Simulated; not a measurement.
# Timings for NaLiBe: PBE and PBE0

NaLiBe has 3 atoms, and is taken here as neutral and with spin multiplicity 1. A run at the PBE0-D4/def2-TZVPD level (74 basis functions) needed 2.5 s, on 1 thread of an Arm Neoverse N1. Every run below took under ten seconds.

Neighbour distances: Na–Li 3.44 Å. No bond of normal length joins Be and NaLi, which come within 3.32 Å. Single points with forces, run with an electronic-structure code. Settings: def2-TZVPD (74 functions). Each one ran with 1 thread of an Arm Neoverse N1.

| Method | Energy (hartree) | Dipole (D) | Wall time |
| --- | --- | --- | --- |
| PBE-D4 | −184.28980 | 1.87 | 5.0 s |
| PBE0-D4 | −184.31183 | 1.64 | 2.5 s |

No ratio is drawn from the two times, because of possibly different loads on the hosts.

The PBE0-D4 run was launched with `dft run input.yaml --threads 1 --pin off --max-ram 2560MiB --backend cpu --events-out ev --progress --plain --runs-dir out`.

Times are wall-clock times, each measured once on a shared host, where other jobs can slow it. The times of the program are those of a development build of December 2026. Unless noted, its times include a search for a lower state from other starts. Results belong to these settings; their convergence is not shown here.
